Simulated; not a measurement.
C33H23F3O7S3: results and run times by method

C33H23F3O7S3 (SMILES COc1ccc(-c2sc(-c3sc(-c4sc(-c5ccc(C(F)=C(F)F)cc5)c5c4OCCO5)c4c3OCCO4)c3c2OCCO3)cc1) has 69 atoms, and is taken here as neutral and with spin multiplicity 1. A run at the PBE0-D4/def2-SVP level (771 basis functions) finished in 4.5 s, on one NVIDIA H100 GPU and 4 threads of an AMD EPYC 7R13 (Zen 3), building on an earlier run. Every run below took under a minute.

Neighbour distances include: C–S 1.75 Å, C–F 1.31 to 1.35 Å, C–O 1.36 to 1.43 Å, C–C 1.35 to 1.52 Å. Single points, run with an electronic-structure code. Settings: def2-SVP (771 functions); no search from other starts; density fitting; started from an earlier run. Each one ran with one NVIDIA H100 GPU and 4 threads of an AMD EPYC 7R13 (Zen 3).

Method     Energy (hartree)  HOMO–LUMO gap (eV)  Dipole (D)  Wall time  Notes
PBE-D4     −3287.25264       1.67                4.31        4.8 s      also forces
r²SCAN-D4  −3288.88261       1.80                4.59        11 s       also forces
PBE0-D4    −3287.41174       2.97                –           4.5 s

No ratio to PBE-D4 is drawn for r²SCAN-D4 or PBE0-D4, because of different settings or a start from an earlier run.

The PBE0-D4 run was launched with:
    dft run in.yaml --threads 4 --pin off --events-out ev --progress --plain --max-ram 41984MiB --backend cuda --devices 0, --max-vram 37GiB

Each time is the wall time of a single run on a host shared with other jobs, which makes it rough. Other jobs may have used the GPU too. The times of the program are those of a development build of December 2026. Results belong to these settings; their convergence is not shown here.
